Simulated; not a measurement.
# CHAlSeZn: results and run times by method

CHAlSeZn has 5 atoms, and is taken here as neutral and with spin multiplicity 1. A run at the r²SCAN-D4/def2-SVP level (100 basis functions) needed 6.6 s, on 1 thread of an Arm Neoverse N1. Every run below took under ten seconds.

Neighbour distances include: Zn–Se 2.71 Å, Al–Se 2.33 Å, C–Se 2.19 Å, Zn–C 2.07 Å. Single points, computed with an electronic-structure code. Each run used 1 thread of an Arm Neoverse N1.

| Method | Basis | Energy (hartree) | Wall time | Notes |
| --- | --- | --- | --- | --- |
| r²SCAN-D4 | def2-SVP (100 functions) | −4461.28653 | 6.6 s | no search from other starts |
| HF | STO-3G (51 functions) | −4407.78303 | 7.5 s |  |

No ratio is drawn from the two times, since the runs differ in settings.

The r²SCAN-D4/def2-SVP run was launched with `dft run input.yaml --threads 1 --pin off --max-ram 2610MiB --events-out events.jsonl --progress --plain --runs-dir runs`.

Times are wall-clock times, each measured once on a host shared with other jobs, which makes it rough. The program was a development build of December 2026, and later builds may differ in speed. Unless noted, its times include a search for a lower state from other starts. The results hold for the settings shown, and need not be converged.
